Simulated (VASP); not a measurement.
# PrOI: results and run times by method

The system is a crystal of composition PrOI. A run at the r²SCAN+U level (6 atoms, 4×4×3 k mesh) took 26 min in VASP, with 1 MPI rank on an Intel Xeon.

Cell: 6 atoms, space group P4/nmm, edges of 4.427, 4.427 and 7.805 Å, angles of 90°, 25.49 Å³ per atom. Single points with forces and stress, run with VASP 6.6.1. Settings: a 4×4×3 k mesh.

| Method | Basis | Gap (eV) | Pressure (GPa) | Largest force (eV/Å) | Net moment (μB) | Wall time | Hardware | Notes |
| --- | --- | --- | --- | --- | --- | --- | --- | --- |
| PBE+U | PAW (I, O, Pr), 600 eV | 0.80 | −8.5 | 5.279 | 0.00 | 11 min | 1 MPI rank, Intel Xeon Platinum 8375C (Ice Lake) | U = 6 eV on Pr; spin-polarised; also populations |
| PBEsol+U | PAW (I, O, Pr), 600 eV | none | −12.0 | 4.987 | – | 5.1 min | 1 MPI rank, AMD EPYC (Zen 3) | U = 4 eV on Pr; no spin polarisation |
| r²SCAN+U | PAW (I, O, Pr), 800 eV | 0.43 | −9.5 | 5.561 | 4.00 | 26 min | 1 MPI rank, Intel Xeon | U = 2 eV on Pr; spin-polarised; also populations and fields on a grid |

No ratio to PBE+U is drawn for r²SCAN+U, since the runs differ in hardware and settings. The forces show that the atoms are well away from equilibrium. The time of r²SCAN+U includes a first step with PBE, which took 15 min.

Each step of the r²SCAN+U run was launched with `mpirun -np 1 vasp_std > vasp.out`.

Each time is the wall time of a single run on a shared host, where other jobs can slow it. Gaps are read on the k mesh, which can miss the band edges. Some runs may not have reached the lowest state. Results belong to these settings; their convergence is not shown here.
